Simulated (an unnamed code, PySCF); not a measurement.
# Timings for C6H5NO: KT3, MP2 and more

C6H5NO (SMILES O=Cc1cccnc1) has 13 atoms, and is taken here as neutral and with spin multiplicity 1. A run at the MP2/def2-TZVPP level (318 basis functions) needed 23 s in the unnamed code, on 2 threads of an Arm Neoverse V1.

Neighbour distances: C–O 1.20 Å, C–N 1.33 Å, C–C 1.38 to 1.47 Å, C–H 1.08 to 1.11 Å. NMR calculations, computed with PySCF 2.14.0 (with in-house routines). Settings: pcSseg-2 (358 functions); density fitting. Each run used 1 thread of an Arm Neoverse V2.

| Method | Mean C shielding (ppm) | Mean H shielding (ppm) | HOMO–LUMO gap (eV) | Notes |
| --- | --- | --- | --- | --- |
| KT3 | 37.6 | 22.86 | 3.11 |  |
| B97-2 | 30.0 | 22.64 | 5.05 |  |
| PBE0 | 27.4 | 22.46 | 5.38 | also field gradients |
| ωB97X-D | 25.9 | 22.56 | 9.05 |  |

On like hardware and at like settings, ωB97X-D took about as long as KT3. No ratio to KT3 is drawn for PBE0, since the runs differ in settings.

Another geometry was used too. Neighbour distances: C–O 1.21 Å, C–N 1.33 to 1.34 Å, C–C 1.39 to 1.48 Å, C–H 1.09 to 1.12 Å. Single points, run with the unnamed code. Hardware for each run: 2 threads of an Arm Neoverse V1.

| Method | Basis | Energy (hartree) | Correlation energy (hartree) | Wall time | Notes |
| --- | --- | --- | --- | --- | --- |
| MP2 | def2-TZVPP (318 functions) | −360.90866 | −1.35327 | 23 s | 8 frozen orbitals |
| CCSD(T) | def2-SVP (137 functions) | −360.34150 | −1.19191 | 60 s | 8 frozen orbitals |

No ratio is drawn from the two times, since the runs differ in settings.

Another geometry was used too. Neighbour distances: C–O 1.20 Å, C–N 1.32 Å, C–C 1.38 to 1.47 Å, C–H 1.08 to 1.11 Å. Single point, computed with the unnamed code. Settings: def2-SVP (137 functions); no search from other starts. r²SCAN-D4 took 3.3 s on 2 threads of an Arm Neoverse V1. Result: energy −361.13810 hartree, HOMO–LUMO gap 3.19 eV.

The MP2/def2-TZVPP run was launched with `dft run input.yaml --threads 2 --pin off --max-ram 5220MiB --events-out events.jsonl --progress --plain --runs-dir runs`.

Times are wall-clock times, each measured once on a shared host, where other jobs can slow it. The times of the unnamed code are those of a development build of December 2026. Unless noted, its times include a search for a lower state from other starts. Results belong to these settings; their convergence is not shown here.
